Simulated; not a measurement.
# What PBE and CCSD(T) cost for Al2NH6

Al2NH6 (SMILES [NH3+][AlH][AlH2]) has 9 atoms, and is taken here with a charge of +1 and with spin multiplicity 1. A run at the CCSD(T)/def2-TZVPP level (199 basis functions) finished in 9.5 s, on 2 threads of an AMD EPYC 9R45 (Zen 5). Every run below took under ten seconds.

Neighbour distances: Al–Al 2.63 Å, Al–N 2.03 Å, Al–H 1.57 to 1.58 Å, N–H 1.02 Å. Single points, run with an electronic-structure code. Settings: def2-TZVPP (199 functions). Each one ran with 2 threads of an AMD EPYC 9R45 (Zen 5).

| Method | Energy (hartree) | Correlation energy (hartree) | HOMO–LUMO gap (eV) | Wall time | Notes |
| --- | --- | --- | --- | --- | --- |
| PBE-D4 | −542.66546 | – | – | 0.75 s |  |
| r²SCAN-D4 | −542.92341 | – | – | 1.2 s |  |
| B3LYP-D4 | −543.07688 | – | – | 0.90 s |  |
| PBE0-D4 | −542.72096 | – | 4.46 | 1.0 s |  |
| ωB97M-V | −542.94129 | – | – | 2.7 s |  |
| CCSD(T) | −542.03363 | −0.42419 | – | 9.5 s | 11 frozen orbitals |

With matching settings and hardware, ωB97M-V took about 2.3 times as long as r²SCAN-D4, and CCSD(T) about 7.9 times. No ratio to r²SCAN-D4 is drawn for B3LYP-D4, because of a very short run.

The CCSD(T) run was launched with `dft run in.yaml --threads 2 --pin off --events-out ev --progress --plain --max-ram 4352MiB`.

Times are wall-clock times, each measured once on a host shared with other jobs, which makes it rough. The times of the program are those of a development build of December 2026. Unless noted, its times include a search for a lower state from other starts. The results hold for the settings shown, and need not be converged.
